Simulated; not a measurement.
CH3FSi: results and run times by method

CH3FSi has 6 atoms, and is taken here as neutral and with spin multiplicity 1. A run at the CCSD(T)/def2-TZVPP level (146 basis functions) finished in 11 s, on 2 threads of an Arm Neoverse V2.

Neighbour distances: Si–C 1.72 Å, C–F 1.34 Å, Si–H 1.47 Å, C–H 1.09 Å. Single points, computed with an electronic-structure code. Settings: def2-TZVPP (146 functions). Hardware for each run: 2 threads of an Arm Neoverse V2.

Method     Energy (hartree)  Correlation energy (hartree)  HOMO–LUMO gap (eV)  Wall time  Notes
PBE-D4     −428.93875        –                             –                   0.85 s
r²SCAN-D4  −429.13822        –                             –                   2.0 s
B3LYP-D4   −429.26221        –                             –                   1.2 s
PBE0-D4    −428.96438        –                             5.11                1.2 s
ωB97M-V    −429.16040        –                             –                   3.9 s
CCSD(T)    −428.54550        −0.58301                      –                   11 s       7 frozen orbitals

With matching settings and hardware, ωB97M-V took about 1.9 times as long as r²SCAN-D4, and CCSD(T) about 5.1 times.

The CCSD(T) run was launched with:
    dft run in.yaml --threads 2 --pin off --events-out ev --progress --plain --max-ram 4352MiB

Times are wall-clock times, each measured once on a shared host, where other jobs can slow it. The program was a development build of December 2026, and later builds may differ in speed. Unless noted, its times include a search for a lower state from other starts. The results hold for the settings shown, and need not be converged.
